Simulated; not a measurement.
# K17: results and run times by method

K17 has 17 atoms, and is taken here with a charge of −1 and with spin multiplicity 1. A run at the PBE0-DH/def2-SVP level (408 basis functions) finished in 2.8 min, on one NVIDIA H100 GPU and 2 threads of an AMD EPYC 7R13 (Zen 3). Every run below took under five minutes.

Neighbour distances: K–K 4.34 to 4.86 Å. Single points with forces, computed with an electronic-structure code. Settings: density fitting. Each run used one NVIDIA H100 GPU and 2 threads of an AMD EPYC 7R13 (Zen 3).
- HF (def2-SVPD, 459 functions; no search from other starts): 5.5 s; energy −10184.35954 hartree
- PBE0-DH (def2-SVP, 408 functions; 85 frozen orbitals): 2.8 min; energy −10194.06848 hartree

No cost ratio is given, since the runs differ in settings.

The PBE0-DH/def2-SVP run was launched with `dft run in.yaml --threads 2 --pin off --events-out ev --progress --plain --max-ram 22528MiB --backend cuda --devices 0, --max-vram 18GiB`.

Times are wall-clock times, each measured once on a host shared with other jobs, which makes it rough. Other jobs may have used the GPU too. The program was a development build of December 2026, and later builds may differ in speed. Unless noted, its times include a search for a lower state from other starts. The results hold for the settings shown, and need not be converged.
